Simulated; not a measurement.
# Timings for K5H5: PBE, PBE0 and more

K5H5 has 10 atoms, and is taken here with a charge of +1 and with spin multiplicity 2. A run at the PBE0-D4/def2-TZVP level (195 basis functions) finished in 20 s, on 4 threads of an Arm Neoverse V1, building on an earlier run. Every run below took under a minute.

Neighbour distances: K–K 3.69 to 4.59 Å, K–H 2.41 to 2.68 Å. Single points, computed with an electronic-structure code. Settings: def2-TZVP (195 functions); unrestricted; no search from other starts; started from an earlier run. Hardware for each run: 4 threads of an Arm Neoverse V1.

| Method | Energy (hartree) | Wall time |
| --- | --- | --- |
| PBE-D4 | −3001.29110 | 12 s |
| r²SCAN-D4 | −3002.20571 | 32 s |
| PBE0-D4 | −3001.52186 | 20 s |

No ratio to PBE-D4 is drawn for r²SCAN-D4 or PBE0-D4, because of a start from an earlier run.

The PBE0-D4 run was launched with `dft run in.yaml --threads 4 --pin off --events-out ev --progress --plain --max-ram 3916MiB`.

Each time is the wall time of a single run on a host shared with other jobs, which makes it rough. The program was a development build of December 2026, and later builds may differ in speed. Results belong to these settings; their convergence is not shown here.
